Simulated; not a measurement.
# Timings for C2H7GeNO: PBE, CCSD(T) and more

C2H7GeNO (SMILES [CH3][GeH2][N]=CO) has 12 atoms, and is taken here as neutral and with spin multiplicity 1. A run at the CCSD(T)/def2-TZVPP level (270 basis functions) finished in 6.6 min, on 4 threads of an Arm Neoverse V1.

Neighbour distances include: Ge–N 1.85 Å, Ge–C 1.94 Å, C–O 1.35 Å, C–N 1.25 Å. Single points, computed with an electronic-structure code. Each one ran with 4 threads of an Arm Neoverse V1.

| Method | Basis | Energy (hartree) | Correlation energy (hartree) | HOMO–LUMO gap (eV) | Dipole (D) | Wall time | Notes |
| --- | --- | --- | --- | --- | --- | --- | --- |
| PBE-D4 | def2-TZVPP (270 functions) | −2286.93126 | – | 5.06 | 1.47 | 3.1 s | also forces |
| r²SCAN-D4 | def2-TZVPP (270 functions) | −2287.37026 | – | 5.59 | 1.48 | 6.0 s | also forces |
| PBE0-D4 | def2-TZVPP (270 functions) | −2286.99535 | – | 7.50 | – | 3.9 s |  |
| ωB97M-V | def2-TZVPP (270 functions) | −2287.28749 | – | 11.81 | 1.50 | 15 s | also forces |
| ωB97X-V | def2-TZVPP (270 functions) | −2287.23566 | – | 12.11 | – | 9.5 s |  |
| B2PLYP | def2-TZVPP (270 functions) | −2286.95876 | – | – | – | 7.5 s | 13 frozen orbitals |
| MP2 | def2-QZVPP (527 functions) | −2285.98723 | −1.35707 | – | – | 45 s | 13 frozen orbitals |
| CCSD(T) | def2-TZVPP (270 functions) | −2285.68952 | −1.11100 | – | – | 6.6 min | 13 frozen orbitals |

At the same numerical settings on the same kind of machine, r²SCAN-D4/def2-TZVPP took about 2.0 times as long as PBE-D4/def2-TZVPP, and ωB97M-V/def2-TZVPP about 4.7 times. No ratio to PBE-D4/def2-TZVPP is drawn for the other higher levels, since the runs differ in settings.

The CCSD(T)/def2-TZVPP run was launched with `dft run in.yaml --threads 4 --pin off --events-out ev --progress --plain --max-ram 10444MiB`.

Times are wall-clock times, each measured once on a shared host, where other jobs can slow it. The times of the program are those of a development build of December 2026. Unless noted, its times include a search for a lower state from other starts. The results hold for the settings shown, and need not be converged.
